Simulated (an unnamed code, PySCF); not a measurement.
How long does CCSD(T) take for C5H7OP?

C5H7OP (SMILES Cc1coc(C)p1) has 14 atoms, and is taken here as neutral and with spin multiplicity 1. A run at the CCSD(T)/def2-SVP level (137 basis functions) finished in 23 s in the unnamed code, on 4 threads of an Arm Neoverse V1.

Neighbour distances: C–P 1.73 to 1.81 Å, C–O 1.36 Å, C–C 1.37 to 1.50 Å, C–H 1.10 to 1.11 Å. Single points, computed with the unnamed code. Hardware for each run: 4 threads of an Arm Neoverse V1.

Method   Basis                       Energy (hartree)  Correlation energy (hartree)  Wall time  Notes
MP2      def2-TZVPP (326 functions)  −610.29990        −1.20563                      9.0 s      11 frozen orbitals
CCSD(T)  def2-SVP (137 functions)    −609.74836        −1.07386                      23 s       11 frozen orbitals

No cost ratio is given, since the runs differ in settings.

Another geometry was used too. Neighbour distances: C–P 1.75 to 1.85 Å, C–O 1.35 to 1.38 Å, C–C 1.41 to 1.54 Å, C–H 1.06 to 1.15 Å. TDDFT calculation with polarisability, computed with PySCF 2.14.0 (with in-house routines). Settings: def2-SVPD (203 functions); density fitting; ωB97X-D (5 singlets and 2 triplets). Result: lowest singlet excitation 4.96 eV, HOMO–LUMO gap 9.03 eV.

Another geometry was used too. Neighbour distances: C–P 1.72 to 1.78 Å, C–O 1.34 Å, C–C 1.36 to 1.49 Å, C–H 1.08 to 1.09 Å. Single point, run with the unnamed code. Settings: def2-SVP (137 functions); no search from other starts. r²SCAN-D4 took 1.8 s on 4 threads of an Arm Neoverse V1. Result: energy −610.82006 hartree.

The CCSD(T)/def2-SVP run was launched with:
    dft run input.yaml --threads 4 --pin off --max-ram 7830MiB --events-out events.jsonl --progress --plain --runs-dir runs

Times are wall-clock times, each measured once on a shared host, where other jobs can slow it. The unnamed code was a development build of December 2026, and later builds may differ in speed. Unless noted, its times include a search for a lower state from other starts. Results belong to these settings; their convergence is not shown here.
